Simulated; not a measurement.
# C4H8Se2 at 3 levels of theory: results, times and hardware

C4H8Se2 (SMILES C1CC[Se][Se]C1) has 14 atoms, and is taken here as neutral and with spin multiplicity 1. A run at the CCSD(T)/def2-SVP level (160 basis functions) took 67 s, on 4 threads of an Arm Neoverse V1. Every run below took under five minutes.

Neighbour distances: Se–Se 2.36 Å, C–Se 1.98 Å, C–C 1.53 to 1.54 Å, C–H 1.11 Å. Single points, run with an electronic-structure code. Hardware for each run: 4 threads of an Arm Neoverse V1.

| Method | Basis | Energy (hartree) | Correlation energy (hartree) | Wall time | Notes |
| --- | --- | --- | --- | --- | --- |
| MP2 | def2-TZVPP (332 functions) | −4957.11736 | −1.23333 | 13 s | 22 frozen orbitals |
| CCSD(T) | def2-SVP (160 functions) | −4956.23682 | −1.11972 | 67 s | 22 frozen orbitals |

No ratio is drawn from the two times, since the runs differ in settings.

Another geometry was used too. Neighbour distances: Se–Se 2.30 Å, C–Se 1.98 Å, C–C 1.52 to 1.53 Å, C–H 1.09 Å. Single point, computed with an electronic-structure code. Settings: def2-SVP (160 functions); no search from other starts. r²SCAN-D4 took 2.5 s on 4 threads of an Arm Neoverse V1. Result: energy −4959.56162 hartree.

The CCSD(T)/def2-SVP run was launched with `dft run input.yaml --threads 4 --pin off --max-ram 7830MiB --events-out events.jsonl --progress --plain --runs-dir runs`.

Times are wall-clock times, each measured once on a shared host, where other jobs can slow it. The program was a development build of December 2026, and later builds may differ in speed. Unless noted, its times include a search for a lower state from other starts. Results belong to these settings; their convergence is not shown here.
